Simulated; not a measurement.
The cost of calculations on AlSiPH2F

AlSiPH2F has 6 atoms, and is taken here with a charge of +1 and with spin multiplicity 1. A run at the r²SCAN-D4/def2-SVP level (78 basis functions) took 5.7 s, on 1 thread of an AMD EPYC (Zen 3). Every run below took under ten seconds.

Neighbour distances: Si–P 2.21 Å, Al–F 1.65 Å, P–H 1.41 to 1.50 Å. No bond of normal length joins AlF and SiPH2, which come within 2.24 Å. Single points, computed with an electronic-structure code. Each run used 1 thread of an AMD EPYC (Zen 3).

Method     Basis                    Energy (hartree)  HOMO–LUMO gap (eV)  Wall time  Notes
r²SCAN-D4  def2-SVP (78 functions)  −973.53402        0.80                5.7 s      no search from other starts
HF         STO-3G (34 functions)    −960.48550        –                   0.64 s

No cost ratio is given, since the runs differ in settings.

The r²SCAN-D4/def2-SVP run was launched with:
    dft run input.yaml --threads 1 --pin off --max-ram 2610MiB --events-out events.jsonl --progress --plain --runs-dir runs

Times are wall-clock times, each measured once on a shared host, where other jobs can slow it. The times of the program are those of a development build of December 2026. Unless noted, its times include a search for a lower state from other starts. Results belong to these settings; their convergence is not shown here.
